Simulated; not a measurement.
AlBN at 10 levels of theory: results, times and hardware

AlBN has 3 atoms, and is taken here with a charge of +1 and with spin multiplicity 3, which need not be its ground state. A run at the CCSDT(Q)/cc-pVTZ level (94 basis functions) took 21 s, on one NVIDIA H100 GPU and 2 threads of an AMD EPYC 7R13 (Zen 3).

Neighbour distances: Al–B 2.04 Å, B–N 1.33 Å. Single points, computed with an electronic-structure code. Settings: cc-pVTZ (94 functions).

Method     Energy (hartree)  Correlation energy (hartree)  Wall time  Hardware                                            Notes
PBE        −321.37071        –                             3.2 s      1 × NVIDIA H100 + 2 threads, AMD EPYC 7R13 (Zen 3)  unrestricted
r²SCAN     −321.53371        –                             7.5 s      1 × NVIDIA H100 + 2 threads, AMD EPYC 7R13 (Zen 3)  unrestricted; also forces
HF         −320.69619        –                             5.5 s      1 thread, AMD EPYC 7R13 (Zen 3)                     unrestricted
B3LYP      −321.63167        –                             2.4 s      1 × NVIDIA H100 + 2 threads, AMD EPYC 7R13 (Zen 3)  unrestricted
CAM-B3LYP  −321.56446        –                             3.2 s      1 × NVIDIA H100 + 2 threads, AMD EPYC 7R13 (Zen 3)  unrestricted
PBE0       −321.39113        –                             2.8 s      1 × NVIDIA H100 + 2 threads, AMD EPYC 7R13 (Zen 3)  unrestricted; also forces
B2PLYP     −321.43038        –                             3.0 s      1 × NVIDIA H100 + 2 threads, AMD EPYC 7R13 (Zen 3)  7 frozen orbitals; unrestricted
RPA@PBE    −321.15727        −0.50163                      4.6 s      1 × NVIDIA H100 + 2 threads, AMD EPYC 7R13 (Zen 3)  7 frozen orbitals; unrestricted
CCSD(T)    −320.99770        −0.31228                      6.5 s      1 × NVIDIA H100 + 2 threads, AMD EPYC 7R13 (Zen 3)  7 frozen orbitals; restricted open-shell; also forces
CCSDT(Q)   −321.00109        −0.30971                      21 s       1 × NVIDIA H100 + 2 threads, AMD EPYC 7R13 (Zen 3)  7 frozen orbitals; unrestricted

No ratio to PBE is drawn for the higher levels, because of different settings or searches for a lower state. Some correlated runs don't start from the lowest Hartree–Fock determinant. ⟨S²⟩ of the unrestricted determinant reaches 2.38, against 2.00 for a pure spin state. The T1 diagnostic reaches 0.076, so coupled cluster is less dependable here than usual.

The CCSDT(Q) run was launched with:
    dft run in.yaml --threads 2 --pin off --events-out ev --progress --plain --max-ram 16896MiB --backend cuda --devices 0, --max-vram 18GiB

Each time is the wall time of a single run on a host shared with other jobs, which makes it rough. Other jobs may have used the GPU too. The times of the program are those of a development build of December 2026. Unless noted, its times include a search for a lower state from other starts. Results belong to these settings; their convergence is not shown here.
